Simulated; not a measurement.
CsRb2VF6: results and run times by method

The system is a crystal of composition CsRb2VF6. A run at the r²SCAN+U level (10 atoms, 6×6×6 k mesh) finished in 16 min, on 2 threads of an Arm Neoverse N1.

Cell: 10 atoms, space group Fm-3m, edges of 6.726 Å, angles of 60°, 21.51 Å³ per atom. Single points with forces, stress, Bader charges, populations and fields on a grid, computed with an electronic-structure code. Settings: plane waves to 500 eV with PAW; a 6×6×6 k mesh; spin-polarised. Each run used 2 threads of an Arm Neoverse N1.

Method    Gap (eV)  Pressure (GPa)  Largest force (eV/Å)  Net moment (μB)  Wall time  Notes
PBE+U     2.67      0.4             0.135                 2.00             10 min     U = 3.25 eV on V
r²SCAN+U  3.49      −1.3            0.088                 2.00             16 min     U = 3.25 eV on V

No cost ratio is given, since the runs differ in settings. The gap is 0.82 eV wider with r²SCAN+U than with PBE+U.

The r²SCAN+U run was launched with:
    dft run input.yaml --threads 2 --pin off --max-ram 4096MiB --backend cpu --events-out ev --progress --plain --runs-dir out

Times are wall-clock times, each measured once on a host shared with other jobs, which makes it rough. The program was a development build of December 2026, and later builds may differ in speed. With spin, its times can include a search for a lower state. Gaps are read on the k mesh, which can miss the band edges. Results belong to these settings; their convergence is not shown here.
